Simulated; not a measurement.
# Timings for C2H8SeSi: BLYP, CCSD(T) and more

C2H8SeSi (SMILES CC[Se][SiH3]) has 12 atoms, and is taken here as neutral and with spin multiplicity 1. A run at the CCSD(T)/def2-TZVPP level (264 basis functions) took 3.5 min, on 4 threads of an Arm Neoverse V1. Every run below took under five minutes.

Neighbour distances include: Si–Se 2.27 Å, C–Se 1.97 Å, C–C 1.51 Å, Si–H 1.48 to 1.49 Å. Single points, run with an electronic-structure code. Each run used 4 threads of an Arm Neoverse V1.

| Method | Basis | Energy (hartree) | Correlation energy (hartree) | HOMO–LUMO gap (eV) | Dipole (D) | Wall time | Notes |
| --- | --- | --- | --- | --- | --- | --- | --- |
| BLYP-D4 | def2-TZVPP (264 functions) | −2772.12328 | – | 4.44 | – | 2.3 s |  |
| revPBE-D4 | def2-TZVPP (264 functions) | −2771.87098 | – | 4.53 | – | 2.3 s |  |
| B97M-V | def2-TZVPP (264 functions) | −2771.61828 | – | 5.03 | – | 11 s |  |
| r²SCAN-D4 | def2-TZVPP (264 functions) | −2772.04049 | – | 5.01 | 1.60 | 5.5 s | also forces |
| HSE06-D4 | def2-TZVPP (264 functions) | −2771.61921 | – | 5.70 | – | 4.0 s |  |
| LC-ωPBE | def2-TZVPP (264 functions) | −2771.66298 | – | 11.24 | – | 3.1 s |  |
| PBE0-D4 | def2-TZVPP (264 functions) | −2771.62883 | – | 6.47 | – | 3.6 s |  |
| B2PLYP | def2-TZVPP (264 functions) | −2771.54697 | – | – | – | 6.5 s | 16 frozen orbitals |
| MP2 | def2-QZVPP (513 functions) | −2770.38543 | −1.09480 | – | – | 29 s | 16 frozen orbitals |
| RPA@PBE | def2-TZVPP (264 functions) | −2770.45898 | −1.28329 | – | – | 6.0 s | 16 frozen orbitals |
| CCSD(T) | def2-TZVPP (264 functions) | −2770.06972 | −0.83928 | – | – | 3.5 min | 16 frozen orbitals |

With matching settings and hardware, B2PLYP/def2-TZVPP took about 2.8 times as long as BLYP-D4/def2-TZVPP, RPA@PBE/def2-TZVPP about 2.6 times and CCSD(T)/def2-TZVPP about 92 times. No ratio to BLYP-D4/def2-TZVPP is drawn for r²SCAN-D4/def2-TZVPP or MP2/def2-QZVPP, since the runs differ in settings.

The CCSD(T)/def2-TZVPP run was launched with `dft run in.yaml --threads 4 --pin off --events-out ev --progress --plain --max-ram 10444MiB`.

Times are wall-clock times, each measured once on a host shared with other jobs, which makes it rough. The times of the program are those of a development build of December 2026. Unless noted, its times include a search for a lower state from other starts. The results hold for the settings shown, and need not be converged.
